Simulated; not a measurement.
# BGeNH6O: results and run times by method

BGeNH6O (SMILES N[B](O)[GeH3]) has 10 atoms, and is taken here as neutral and with spin multiplicity 1. A run at the CCSD(T)/def2-SVP level (104 basis functions) needed 35 s, on 2 threads of an Intel Xeon at 2.5 GHz (Skylake/Cascade Lake).

Neighbour distances include: B–Ge 2.09 Å, B–O 1.37 Å, B–N 1.40 Å, Ge–H 1.55 Å. Single points, computed with an electronic-structure code. Each run used 2 threads of an Intel Xeon at 2.5 GHz (Skylake/Cascade Lake).

| Method | Basis | Energy (hartree) | Correlation energy (hartree) | Wall time | Notes |
| --- | --- | --- | --- | --- | --- |
| MP2 | def2-TZVPP (225 functions) | −2233.83477 | −0.82030 | 22 s | 12 frozen orbitals |
| CCSD(T) | def2-SVP (104 functions) | −2233.29270 | −0.73038 | 35 s | 12 frozen orbitals |

No ratio is drawn from the two times, since the runs differ in settings.

Another geometry was used too. Neighbour distances include: B–Ge 2.04 Å, B–O 1.36 Å, B–N 1.39 Å, Ge–H 1.50 to 1.51 Å. Single point, run with an electronic-structure code. Settings: def2-SVP (104 functions); no search from other starts. r²SCAN-D4 took 3.9 s on 2 threads of an Intel Xeon at 2.5 GHz (Skylake/Cascade Lake). Result: energy −2235.04972 hartree.

The CCSD(T)/def2-SVP run was launched with `dft run input.yaml --threads 2 --pin off --max-ram 4350MiB --events-out events.jsonl --progress --plain --runs-dir runs`.

Times are wall-clock times, each measured once on a host shared with other jobs, which makes it rough. The program was a development build of December 2026, and later builds may differ in speed. Unless noted, its times include a search for a lower state from other starts. Results belong to these settings; their convergence is not shown here.
